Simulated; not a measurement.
Timings for SiH2Cl2: PBE and CAM-B3LYP

SiH2Cl2 has 5 atoms, and is taken here as neutral and with spin multiplicity 1. A geometry optimisation at the CAM-B3LYP-D4/def2-SVP level (64 basis functions) took 36 s, on 1 thread of an Arm Neoverse V1.

Neighbour distances at the start: Si–Cl 2.09 Å, H–H 0.72 Å. No bond of normal length joins SiCl2 and H2, which come within 2.68 Å. Geometry optimisation, computed with an electronic-structure code. Settings: def2-SVP (64 functions). CAM-B3LYP-D4 took 36 s on 1 thread of an Arm Neoverse V1. Result: energy −1210.76891 hartree, dipole 1.01 D.

Neighbour distances at the start: Si–Cl 2.12 Å, H–H 0.72 Å. No bond of normal length joins SiCl2 and H2, which come within 2.66 Å. Geometry optimisation, run with an electronic-structure code. Settings: def2-SVP (64 functions). PBE took 7.4 s on 1 thread of an Arm Neoverse V1. Result: energy −1210.21312 hartree, dipole 0.90 D.

The CAM-B3LYP-D4 run was launched with:
    dft run input.yaml --threads 1 --pin off --max-ram 2048MiB --backend cpu --events-out ev --progress --plain --runs-dir out

Each time is the wall time of a single run on a shared host, where other jobs can slow it. The program was a development build of December 2026, and later builds may differ in speed. Unless noted, its times include a search for a lower state from other starts. Results belong to these settings; their convergence is not shown here.
